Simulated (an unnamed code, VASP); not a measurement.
What PBEsol and HSE06 cost for SnTe3

The system is a crystal of composition SnTe3. A relaxation of cell and atoms at the HSE06 level (4 atoms, 4×4×4 k mesh) finished in 77 s in the unnamed code, on one NVIDIA H100 GPU and 2 threads of an AMD EPYC 7R13 (Zen 3).

Starting cell: 4 atoms, space group Fm-3m, edges of 5.461 Å, angles of 60°, 28.78 Å³ per atom. Relaxations of cell and atoms, run with the unnamed code. Settings: no spin polarisation.

Method  Basis        k mesh    Relaxed volume (Å³/atom)  Gap (eV)  Wall time  Hardware                                            Notes
PBEsol  PAW, 420 eV  6×6×6     27.21                     none      11 s       2 threads, Arm Neoverse V1
r²SCAN  PAW, 500 eV  10×10×10  28.66                     none      39 s       1 thread, virtual AMD Turin (Zen 5)
HSE06   PAW, 420 eV  4×4×4     27.99                     none      77 s       1 × NVIDIA H100 + 2 threads, AMD EPYC 7R13 (Zen 3)  also fields on a grid
PBE0    PAW, 420 eV  4×4×4     27.80                     none      1.7 min    1 × NVIDIA H100 + 2 threads, AMD EPYC 7R13 (Zen 3)

No ratio to PBEsol is drawn for r²SCAN, HSE06 or PBE0, since the runs differ in hardware and settings.

The cell is the same as at the start above. Single points, run with VASP 6.6.1. Settings: plane waves to 520 eV with PAW (Sn_d, Te); a 4×4×4 k mesh; no spin polarisation.

Method  Gap (eV)  Pressure (GPa)  Hardware
revPBE  none      1.3             1 MPI rank, Intel Xeon Platinum 8559C (Emerald Rapids)
r²SCAN  none      0.4             1 MPI rank, Intel Xeon Platinum 8559C (Emerald Rapids)
PBE0    none      −2.4            1 MPI rank, Intel Xeon Platinum 8375C (Ice Lake)

Each step of the PBE0 (VASP) run was launched with:
    mpirun -np 1 vasp_std > vasp.out

Times are wall-clock times, each measured once on a shared host, where other jobs can slow it. Other jobs may have used the GPU too. The unnamed code was a development build of December 2026, and later builds may differ in speed. The results hold for the settings shown, and need not be converged.
